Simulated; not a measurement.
# How long does PBE0 take for CH3InSn?

CH3InSn has 6 atoms, and is taken here as neutral and with spin multiplicity 3, which need not be its ground state. A run at the PBE0/def2-TZVPD level (176 basis functions) finished in 40 s, on 1 thread of an AMD EPYC (Zen 3).

Neighbour distances: Sn–C 2.15 Å, In–C 2.28 Å, Sn–H 1.80 Å, C–H 1.10 to 1.11 Å. Single point, computed with an electronic-structure code. Settings: def2-TZVPD (176 functions); unrestricted; core potential. PBE0 took 40 s on 1 thread of an AMD EPYC (Zen 3). Result: energy −444.23380 hartree.

Another geometry was used too. Neighbour distances: Sn–C 2.14 Å, In–C 2.37 Å, Sn–H 1.81 Å, C–H 1.10 Å. Single point, run with an electronic-structure code. Settings: def2-SVP (81 functions); unrestricted; no search from other starts; core potential. r²SCAN-D4 took 13 s on 1 thread of an AMD EPYC (Zen 3). Result: energy −444.34594 hartree.

The PBE0/def2-TZVPD run was launched with `dft run input.yaml --threads 1 --pin off --max-ram 2610MiB --events-out events.jsonl --progress --plain --runs-dir runs`.

Each time is the wall time of a single run on a shared host, where other jobs can slow it. The times of the program are those of a development build of December 2026. Unless noted, its times include a search for a lower state from other starts. Results belong to these settings; their convergence is not shown here.
